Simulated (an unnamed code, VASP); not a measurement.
# ZrB2 at 6 levels of theory: results, times and hardware

The system is a crystal of composition ZrB2. A relaxation of cell and atoms at the HSE06 level (3 atoms, 6×6×4 k mesh) finished in 60 s in the unnamed code, on one NVIDIA H100 GPU and 2 threads of an AMD EPYC 7R13 (Zen 3).

Starting cell: 3 atoms, space group P6/mmm, edges of 3.170, 3.170 and 3.533 Å, angles of 90°, 90° and 120°, 10.25 Å³ per atom. Relaxations of cell and atoms, computed with the unnamed code. Settings: no spin polarisation.

| Method | Basis | k mesh | Relaxed volume (Å³/atom) | Gap (eV) | Wall time | Hardware | Notes |
| --- | --- | --- | --- | --- | --- | --- | --- |
| PBE-D4 | PAW, 420 eV | 10×10×8 | 10.04 | none | 9.1 s | 2 threads, Intel Xeon at 2.7 GHz |  |
| revPBE | PAW, 420 eV | 10×10×8 | 10.40 | none | 12 s | 2 threads, Intel Xeon at 2.7 GHz |  |
| r²SCAN | PAW, 500 eV | 10×10×8 | 10.29 | none | 18 s | 2 threads, Arm Neoverse N1 |  |
| HSE06 | PAW, 420 eV | 6×6×4 | 10.16 | none | 60 s | 1 × NVIDIA H100 + 2 threads, AMD EPYC 7R13 (Zen 3) | also fields on a grid |
| PBE0 | PAW, 420 eV | 6×6×4 | 10.15 | none | 53 s | 1 × NVIDIA H100 + 2 threads, AMD EPYC 7R13 (Zen 3) |  |

No ratio to PBE-D4 is drawn for r²SCAN, HSE06 or PBE0, since the runs differ in hardware and settings.

The starting cell is the same as at the start above. Relaxations of cell and atoms, run with VASP 6.6.1. Settings: plane waves to 600 eV with PAW (B, Zr_sv); no spin polarisation.

| Method | k mesh | Relaxed volume (Å³/atom) | Gap (eV) | Hardware |
| --- | --- | --- | --- | --- |
| PBE | 15×15×10 | 10.29 | none | 1 MPI rank, Intel Xeon Platinum 8488C (Sapphire Rapids) |
| r²SCAN | 15×15×10 | 10.29 | none | 1 MPI rank, Intel Xeon Platinum 8488C (Sapphire Rapids) |
| r²SCAN | 15×15×12 | 10.29 | none | 1 × NVIDIA H100 + 1 MPI rank, AMD EPYC 7R13 (Zen 3) |
| HSE06 | 6×6×4 | 10.16 | none | 1 MPI rank, virtual AMD Turin |

Each step of the HSE06 (VASP) run was launched with `mpirun -np 1 vasp_std > vasp.out`.

Times are wall-clock times, each measured once on a host shared with other jobs, which makes it rough. Other jobs may have used the GPU too. The times of the unnamed code are those of a development build of December 2026. The results hold for the settings shown, and need not be converged.
